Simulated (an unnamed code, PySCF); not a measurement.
# The cost of calculations on Ge2Si2H10S

Ge2Si2H10S (SMILES [SiH3]S[SiH2][GeH2][GeH3]) has 15 atoms, and is taken here as neutral and with spin multiplicity 1. A run at the RPA@PBE0/aug-cc-pVTZ level (498 basis functions) finished in 65 s in the unnamed code, on 4 threads of an Arm Neoverse V1.

Neighbour distances include: Ge–Ge 2.39 Å, Ge–Si 2.35 Å, Si–S 2.14 to 2.15 Å, Ge–H 1.50 to 1.52 Å. Single point, run with the unnamed code. Settings: aug-cc-pVTZ (498 functions). RPA@PBE0 (33 frozen orbitals) took 65 s on 4 threads of an Arm Neoverse V1. Result: energy −5133.49139 hartree, correlation energy −1.41809 hartree.

Another geometry was used too. Neighbour distances include: Ge–Ge 2.42 Å, Ge–Si 2.39 Å, Si–S 2.15 to 2.16 Å, Ge–H 1.54 Å. TDDFT calculation with polarisability, run with PySCF 2.14.0 (with in-house routines). Settings: def2-SVPD (231 functions); density fitting; continuum solvent, acetone; CAM-B3LYP (6 singlets). Result: lowest singlet excitation 5.68 eV, HOMO–LUMO gap 8.78 eV.

The RPA@PBE0/aug-cc-pVTZ run was launched with `dft run input.yaml --threads 4 --pin off --max-ram 10800MiB --backend cpu --events-out ev --progress --plain --runs-dir out`.

Each time is the wall time of a single run on a host shared with other jobs, which makes it rough. The unnamed code was a development build of December 2026, and later builds may differ in speed. Unless noted, its times include a search for a lower state from other starts. The results hold for the settings shown, and need not be converged.
